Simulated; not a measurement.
# How long does r²SCAN take for Li3Hg?

The system is a crystal of composition Li3Hg. A relaxation of cell and atoms at the r²SCAN level (4 atoms, 16×16×16 k mesh) finished in 4.8 min, on 1 thread of an Arm Neoverse V1. Every run below took under five minutes.

Starting cell: 4 atoms, space group I4/mmm, edges of 4.857 Å, angles of 128.7°, 128.7° and 75.5°, 16.98 Å³ per atom. Relaxations of cell and atoms, computed with an electronic-structure code. Settings: a 16×16×16 k mesh; no spin polarisation.
- PBE-D3(BJ) (plane waves to 420 eV with PAW; also fields on a grid): 1.9 min on 1 thread of an Arm Neoverse V2; relaxed volume 15.92 Å³/atom, no gap
- r²SCAN (plane waves to 500 eV with PAW): 4.8 min on 1 thread of an Arm Neoverse V1; relaxed volume 17.22 Å³/atom, no gap

No cost ratio is given, since the runs differ in hardware and settings.

The r²SCAN run was launched with `dft run input.yaml --threads 1 --pin off --max-ram 2560MiB --backend cpu --events-out ev --progress --plain --runs-dir out`.

Each time is the wall time of a single run on a shared host, where other jobs can slow it. The program was a development build of December 2026, and later builds may differ in speed. Results belong to these settings; their convergence is not shown here.
